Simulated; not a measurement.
# The cost of calculations on BaGa2H2

The system is a crystal of composition BaGa2H2. A run at the r²SCAN level (5 atoms, 10×10×10 k mesh) took 53 s, on 1 thread of an Arm Neoverse V2. Every run below took under five minutes.

Cell: 5 atoms, space group I4mm, edges of 6.522 Å, angles of 141.8°, 141.8° and 55.1°, 21.07 Å³ per atom. Single points with forces and stress, run with an electronic-structure code. Settings: a 10×10×10 k mesh; no spin polarisation. Each one ran with 1 thread of an Arm Neoverse V2.

| Method | Basis | Gap (eV) | Pressure (GPa) | Largest force (eV/Å) | Wall time | Notes |
| --- | --- | --- | --- | --- | --- | --- |
| PBE | PAW, 420 eV | none | 0.0 | 0.003 | 2.0 min | also bands on a path, DOS, Bader charges, populations and fields on a grid |
| r²SCAN | PAW, 500 eV | none | −0.8 | 0.193 | 53 s |  |

No ratio is drawn from the two times, since the runs differ in settings.

The r²SCAN run was launched with `dft run input.yaml --threads 1 --pin off --max-ram 2560MiB --backend cpu --events-out ev --progress --plain --runs-dir out`.

Times are wall-clock times, each measured once on a host shared with other jobs, which makes it rough. The program was a development build of December 2026, and later builds may differ in speed. Results belong to these settings; their convergence is not shown here.
